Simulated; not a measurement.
# How long does MP2 take for C9H25N3Si?

C9H25N3Si has 38 atoms, and is taken here as neutral and with spin multiplicity 1. A run at the MP2/def2-SVP level (311 basis functions) needed 28 s, on 4 threads of an Arm Neoverse N1, building on an earlier run. Every run below took under five minutes.

Neighbour distances include: Si–N 1.75 Å, C–N 1.45 to 1.46 Å, C–C 1.53 Å, Si–H 1.51 Å. Single points, run with an electronic-structure code. Hardware for each run: 4 threads of an Arm Neoverse N1.

| Method | Basis | Energy (hartree) | Correlation energy (hartree) | HOMO–LUMO gap (eV) | Dipole (D) | Wall time | Notes |
| --- | --- | --- | --- | --- | --- | --- | --- |
| PBE-D4 | def2-SVP (311 functions) | −810.51052 | – | 5.00 | – | 13 s | no search from other starts; started from an earlier run |
| r²SCAN-D4 | def2-TZVP (559 functions) | −811.67690 | – | 5.47 | 0.53 | 55 s | no search from other starts; started from an earlier run; also forces |
| HF | STO-3G (94 functions) | −798.12197 | – | 19.05 | – | 1.8 s | no search from other starts |
| PBE0-D4 | def2-SVP (311 functions) | −810.62732 | – | 7.15 | – | 26 s | no search from other starts; started from an earlier run |
| PBE0-DH | def2-mTZVP (325 functions) | −811.12683 | – | – | – | 2.5 min | 17 frozen orbitals; also forces |
| MP2 | def2-SVP (311 functions) | −809.13702 | −1.91059 | – | – | 28 s | 17 frozen orbitals; no search from other starts; started from an earlier run |

No ratio to PBE-D4/def2-SVP is drawn for the higher levels, because of different settings or a start from an earlier run.

The MP2/def2-SVP run was launched with `dft run in.yaml --threads 4 --pin off --events-out ev --progress --plain --max-ram 6963MiB`.

Times are wall-clock times, each measured once on a host shared with other jobs, which makes it rough. The times of the program are those of a development build of December 2026. Unless noted, its times include a search for a lower state from other starts. The results hold for the settings shown, and need not be converged.
